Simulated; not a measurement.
# What PBE and CCSDT(Q) cost for CHBSi

CHBSi has 4 atoms, and is taken here with a charge of +1 and with spin multiplicity 2. A run at the CCSDT(Q)/cc-pVDZ level (51 basis functions) finished in 88 s, on 1 thread of an Arm Neoverse V2.

Neighbour distances: B–Si 1.91 Å, B–C 1.40 Å, Si–H 1.52 Å. Single points, computed with an electronic-structure code.

| Method | Basis | Energy (hartree) | Correlation energy (hartree) | Wall time | Hardware | Notes |
| --- | --- | --- | --- | --- | --- | --- |
| BLYP | cc-pVDZ (51 functions) | −352.42631 | – | 12 s | 1 thread, Arm Neoverse V2 | unrestricted |
| PBE | cc-pVDZ (51 functions) | −352.20347 | – | 12 s | 1 thread, Arm Neoverse V2 | unrestricted |
| r²SCAN | cc-pVDZ (51 functions) | −352.38214 | – | 25 s | 1 thread, Arm Neoverse V2 | unrestricted |
| HF | cc-pVDZ (51 functions) | −351.56204 | – | 2.7 s | 1 thread, Arm Neoverse V2 | unrestricted |
| B3LYP | cc-pVDZ (51 functions) | −352.46002 | – | 12 s | 1 thread, Arm Neoverse V2 | unrestricted |
| HSE06 | cc-pVDZ (51 functions) | −352.22428 | – | 11 s | 1 thread, Arm Neoverse V2 | unrestricted |
| ωB97M-V | cc-pVDZ (51 functions) | −352.38745 | – | 50 s | 1 thread, Arm Neoverse V2 | unrestricted |
| B2PLYP | cc-pVDZ (51 functions) | −352.24056 | – | 20 s | 1 thread, Arm Neoverse V2 | 7 frozen orbitals; unrestricted |
| RPA@PBE | cc-pVDZ (51 functions) | −351.91921 | −0.42059 | 12 s | 1 thread, Arm Neoverse V2 | 7 frozen orbitals; unrestricted |
| MRCISD+Q(9,9) | cc-pVDZ (51 functions) | −351.79382 | – | 26 s | 1 thread, Arm Neoverse V2 | frozen core; restricted open-shell |
| CCSD(T) | cc-pVDZ (51 functions) | −351.78875 | −0.22670 | 18 s | 1 thread, Arm Neoverse V2 | 7 frozen orbitals; unrestricted |
| CCSD(T) | def2-TZVPP (118 functions) | −351.85398 | −0.27032 | 34 s | 1 × NVIDIA H100 + 2 threads, AMD EPYC 7R13 (Zen 3) | 7 frozen orbitals; unrestricted |
| CCSDT(Q) | cc-pVDZ (51 functions) | −351.79619 | −0.23415 | 88 s | 1 thread, Arm Neoverse V2 | 7 frozen orbitals; unrestricted |

No ratio to PBE/cc-pVDZ is drawn for the higher levels, because of different hardware or settings or searches for a lower state. ⟨S²⟩ of the unrestricted determinant reaches 2.52, against 0.75 for a pure spin state. CCSDT(Q)/cc-pVDZ lies 7.44 millihartree below CCSD(T)/cc-pVDZ. The T1 diagnostic reaches 0.090, so coupled cluster is less dependable here than usual.

The CCSDT(Q)/cc-pVDZ run was launched with `dft run in.yaml --threads 1 --pin off --events-out ev --progress --plain --max-ram 2393MiB`.

Each time is the wall time of a single run on a host shared with other jobs, which makes it rough. Other jobs may have used the GPU too. The program was a development build of December 2026, and later builds may differ in speed. Unless noted, its times include a search for a lower state from other starts. Results belong to these settings; their convergence is not shown here.
